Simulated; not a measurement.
# What BLYP and CCSD(T) cost for C2H5FGaN

C2H5FGaN (SMILES [CH3][GaH][C](=N)F) has 10 atoms, and is taken here as neutral and with spin multiplicity 1. A run at the CCSD(T)/def2-TZVPP level (242 basis functions) took 4.0 s, on one NVIDIA H100 GPU and 2 threads of an AMD EPYC 7R13 (Zen 3). Every run below took under a minute.

Neighbour distances include: Ga–C 1.95 to 2.00 Å, C–F 1.37 Å, C–N 1.25 Å, Ga–H 1.57 Å. Single points, run with an electronic-structure code.

| Method | Basis | Energy (hartree) | Correlation energy (hartree) | HOMO–LUMO gap (eV) | Dipole (D) | Wall time | Hardware | Notes |
| --- | --- | --- | --- | --- | --- | --- | --- | --- |
| BLYP-D4 | def2-TZVPP (242 functions) | −2158.77384 | – | 4.09 | – | 3.5 s | 2 threads, AMD EPYC 7R13 (Zen 3) |  |
| revPBE-D4 | def2-TZVPP (242 functions) | −2158.55638 | – | 4.21 | – | 3.3 s | 2 threads, AMD EPYC 7R13 (Zen 3) |  |
| B97M-V | def2-TZVPP (242 functions) | −2158.33378 | – | 4.69 | – | 12 s | 2 threads, AMD EPYC 7R13 (Zen 3) |  |
| r²SCAN-D4 | def2-TZVPP (242 functions) | −2158.61848 | – | 4.68 | 1.12 | 7.0 s | 2 threads, AMD EPYC 7R13 (Zen 3) | also forces |
| HSE06-D4 | def2-TZVPP (242 functions) | −2158.23033 | – | 5.61 | – | 5.5 s | 2 threads, AMD EPYC 7R13 (Zen 3) |  |
| PBE0-D4 | def2-TZVPP (242 functions) | −2158.24266 | – | 6.38 | – | 4.6 s | 2 threads, AMD EPYC 7R13 (Zen 3) |  |
| ωB97X-V | def2-TZVPP (242 functions) | −2158.49521 | – | 10.75 | – | 11 s | 2 threads, AMD EPYC 7R13 (Zen 3) |  |
| PBE-QIDH | def2-TZVPP (242 functions) | −2157.86556 | – | – | – | 12 s | 2 threads, AMD EPYC 7R13 (Zen 3) | 13 frozen orbitals |
| MP2 | def2-QZVPP (467 functions) | −2157.22569 | −1.31829 | – | – | 5.0 s | 1 × NVIDIA H100 + 2 threads, AMD EPYC 7R13 (Zen 3) | 13 frozen orbitals |
| RPA@PBE | def2-TZVPP (242 functions) | −2157.37150 | −1.59112 | – | – | 8.0 s | 2 threads, AMD EPYC 7R13 (Zen 3) | 13 frozen orbitals |
| CCSD(T) | def2-TZVPP (242 functions) | −2156.93122 | −1.07438 | – | – | 4.0 s | 1 × NVIDIA H100 + 2 threads, AMD EPYC 7R13 (Zen 3) | 13 frozen orbitals |

On like hardware and at like settings, PBE0-D4/def2-TZVPP took about 0.40 times as long as B97M-V/def2-TZVPP, and RPA@PBE/def2-TZVPP about 0.70 times. A ratio under one can come from fewer iterations or a quieter host. No ratio to B97M-V/def2-TZVPP is drawn for the other higher levels, because of different hardware or settings or possibly different loads on the hosts.

The CCSD(T)/def2-TZVPP run was launched with `dft run in.yaml --threads 2 --pin off --events-out ev --progress --plain --max-ram 22528MiB --backend cuda --devices 0, --max-vram 18GiB`.

Times are wall-clock times, each measured once on a host shared with other jobs, which makes it rough. Other jobs may have used the GPU too. The times of the program are those of a development build of December 2026. Unless noted, its times include a search for a lower state from other starts. Results belong to these settings; their convergence is not shown here.
